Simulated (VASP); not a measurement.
# Ti3Pd2Si at 2 levels of theory: results, times and hardware

The system is a crystal of composition Ti3Pd2Si. A run at the r²SCAN level (6 atoms, 12×12×6 k mesh) took 17 min in VASP, with 1 MPI rank on an Intel Xeon.

Cell: 6 atoms, space group P-3m1, edges of 4.472, 4.472 and 5.408 Å, angles of 90°, 90° and 120°, 15.61 Å³ per atom. Single points with forces, stress and fields on a grid, run with VASP 6.6.1. Settings: a 12×12×6 k mesh; no spin polarisation.

| Method | Basis | Gap (eV) | Pressure (GPa) | Largest force (eV/Å) | Wall time | Hardware |
| --- | --- | --- | --- | --- | --- | --- |
| PBE | PAW (Pd, Si, Ti_sv), 500 eV | none | −0.1 | 0.007 | 4.9 min | 1 MPI rank, AMD EPYC (Zen 5) |
| r²SCAN | PAW (Pd, Si, Ti_sv), 550 eV | none | −2.3 | 0.066 | 17 min | 1 MPI rank, Intel Xeon |

No ratio is drawn from the two times, since the runs differ in hardware and settings. The time of r²SCAN includes a first step with PBE, which took 4.5 min.

Each step of the r²SCAN run was launched with `mpirun -np 1 vasp_std > vasp.out`.

Times are wall-clock times, each measured once on a shared host, where other jobs can slow it. Results belong to these settings; their convergence is not shown here.
